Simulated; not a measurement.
# What PBEsol and HSE06 cost for Mg8In14Si2S32

The system is a supercell of composition Mg8In14Si2S32. A run at the HSE06 level (56 atoms, 1×1×1 shifted k mesh) finished in 28 s, on one NVIDIA GB300 GPU and 8 threads of an Arm Neoverse V2. Every run below took under a minute.

Cell: 56 atoms, edges of 10.759 Å, angles of 90°, 22.24 Å³ per atom. Single point with forces, populations and analysis of states, run with an electronic-structure code. Settings: plane waves to 420 eV with PAW; a 1×1×1 shifted k mesh; no spin polarisation; symmetry off. HSE06 took 28 s on one NVIDIA GB300 GPU and 8 threads of an Arm Neoverse V2. Result: gap 1.07 eV, largest force 0.260 eV/Å.

Starting cell: 56 atoms, edges of 10.759 Å, angles of 90°, 22.24 Å³ per atom. Its atoms' positions may differ from those above. Relaxation of the atoms, computed with an electronic-structure code. Further output: populations. Settings: plane waves to 420 eV with PAW; a 1×1×1 shifted k mesh; no spin polarisation; symmetry off. PBEsol took 9.4 s on one NVIDIA GB300 GPU and 8 threads of an Arm Neoverse V2. Result: gap 0.57 eV.

The HSE06 run was launched with `dft run in.yaml --threads 8 --pin off --max-ram 118750MiB --runs-dir r --events-out ev --progress --plain --backend cuda --devices 0,`.

Each time is the wall time of a single run on a host shared with other jobs, which makes it rough. Other jobs may have used the GPU too. The times of the program are those of a development build of December 2026. Gaps lie between the cell's highest filled and lowest empty level on the k mesh. Results belong to these settings; their convergence is not shown here.
